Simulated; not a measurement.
# How long does PBE0 take for C10H10F4GeN2?

C10H10F4GeN2 has 27 atoms, and is taken here as neutral and with spin multiplicity 3, which need not be its ground state. A run at the PBE0-D4/def2-TZVP level (604 basis functions) finished in 6.0 s, on one NVIDIA H100 GPU and 2 threads of an AMD EPYC 7R13 (Zen 3). Every run below took under ten seconds.

Neighbour distances include: Ge–F 1.80 Å, Ge–N 2.06 Å, C–N 1.35 Å, C–C 1.40 Å. Single points, run with an electronic-structure code. Settings: def2-TZVP (604 functions); unrestricted; no search from other starts; density fitting. Hardware for each run: one NVIDIA H100 GPU and 2 threads of an AMD EPYC 7R13 (Zen 3).

| Method | Energy (hartree) | Wall time | Notes |
| --- | --- | --- | --- |
| PBE-D4 | −2972.07787 | 5.5 s | started from an earlier run |
| r²SCAN-D4 | −2972.93281 | 6.5 s | started from an earlier run |
| PBE0-D4 | −2972.15495 | 6.0 s |  |

No ratio to PBE-D4 is drawn for r²SCAN-D4 or PBE0-D4, because of different settings or a start from an earlier run.

The PBE0-D4 run was launched with `dft run in.yaml --threads 2 --pin off --events-out ev --progress --plain --max-ram 22528MiB --backend cuda --devices 0, --max-vram 18GiB`.

Times are wall-clock times, each measured once on a host shared with other jobs, which makes it rough. Other jobs may have used the GPU too. The times of the program are those of a development build of December 2026. The results hold for the settings shown, and need not be converged.
